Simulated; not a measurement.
# The cost of calculations on C4H9GeNO

C4H9GeNO (SMILES NC(=O)C1[CH2][GeH2][CH2]1) has 16 atoms, and is taken here as neutral and with spin multiplicity 1. A run at the r²SCAN-D4/def2-SVP level (161 basis functions) needed 2.7 s, on 4 threads of an Arm Neoverse V1. Every run below took under ten seconds.

Neighbour distances include: Ge–C 2.00 Å, C–O 1.22 Å, C–N 1.35 Å, C–C 1.50 to 1.54 Å. Single points, run with an electronic-structure code. Each one ran with 4 threads of an Arm Neoverse V1.

| Method | Basis | Energy (hartree) | Wall time | Notes |
| --- | --- | --- | --- | --- |
| r²SCAN-D4 | def2-SVP (161 functions) | −2364.17196 | 2.7 s | no search from other starts |
| HF | STO-3G (57 functions) | −2334.17929 | 0.30 s |  |

No cost ratio is given, since the runs differ in settings.

The r²SCAN-D4/def2-SVP run was launched with `dft run input.yaml --threads 4 --pin off --max-ram 7830MiB --events-out events.jsonl --progress --plain --runs-dir runs`.

Each time is the wall time of a single run on a host shared with other jobs, which makes it rough. The times of the program are those of a development build of December 2026. Unless noted, its times include a search for a lower state from other starts. Results belong to these settings; their convergence is not shown here.
